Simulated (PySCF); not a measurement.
# C5H8N2OS: results and run times by method

C5H8N2OS (SMILES CCc1nsnc1CO) has 17 atoms, and is taken here as neutral and with spin multiplicity 1. An NMR calculation at the PBE0/pcSseg-1 level (200 basis functions) took 51 s in PySCF, on 1 thread of an Intel Xeon Platinum 8488C (Sapphire Rapids). Every run below took under five minutes.

Neighbour distances include: N–S 1.62 to 1.63 Å, C–O 1.40 Å, C–N 1.31 to 1.32 Å, C–C 1.42 to 1.53 Å. NMR calculations with field gradients, run with PySCF 2.14.0 (with in-house routines). Settings: density fitting. Each run used 1 thread of an Intel Xeon Platinum 8488C (Sapphire Rapids).

| Method | Basis | Mean C shielding (ppm) | Mean H shielding (ppm) | HOMO–LUMO gap (eV) | Wall time | Notes |
| --- | --- | --- | --- | --- | --- | --- |
| LDA | IGLO-II (259 functions) | 94.5 | 28.71 | 3.79 | 67 s | also a triplet excitation |
| PBE0 | pcSseg-1 (200 functions) | 99.0 | 28.80 | 6.08 | 51 s | also fields on a grid |

No ratio is drawn from the two times, since the runs differ in settings.

Each time is the wall time of a single run on a host shared with other jobs, which makes it rough. The results hold for the settings shown, and need not be converged.
